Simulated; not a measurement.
# What MP2 and CCSD(T) cost for C4H7K

C4H7K has 12 atoms, and is taken here as neutral and with spin multiplicity 1. A run at the CCSD(T)/def2-SVP level (115 basis functions) needed 16 s, on 2 threads of an Arm Neoverse V2. Every run below took under a minute.

Neighbour distances: K–C 2.77 to 2.87 Å, C–C 1.39 to 1.50 Å, C–H 1.09 to 1.11 Å. Single points, computed with an electronic-structure code. Each one ran with 2 threads of an Arm Neoverse V2.
- MP2 (def2-TZVPP, 255 functions; 9 frozen orbitals): 6.9 s; energy −755.56372 hartree, correlation energy −0.86101 hartree
- CCSD(T) (def2-SVP, 115 functions; 9 frozen orbitals): 16 s; energy −755.14928 hartree, correlation energy −0.69235 hartree

No cost ratio is given, since the runs differ in settings.

The CCSD(T)/def2-SVP run was launched with `dft run input.yaml --threads 2 --pin off --max-ram 4350MiB --events-out events.jsonl --progress --plain --runs-dir runs`.

Each time is the wall time of a single run on a host shared with other jobs, which makes it rough. The program was a development build of December 2026, and later builds may differ in speed. Unless noted, its times include a search for a lower state from other starts. The results hold for the settings shown, and need not be converged.
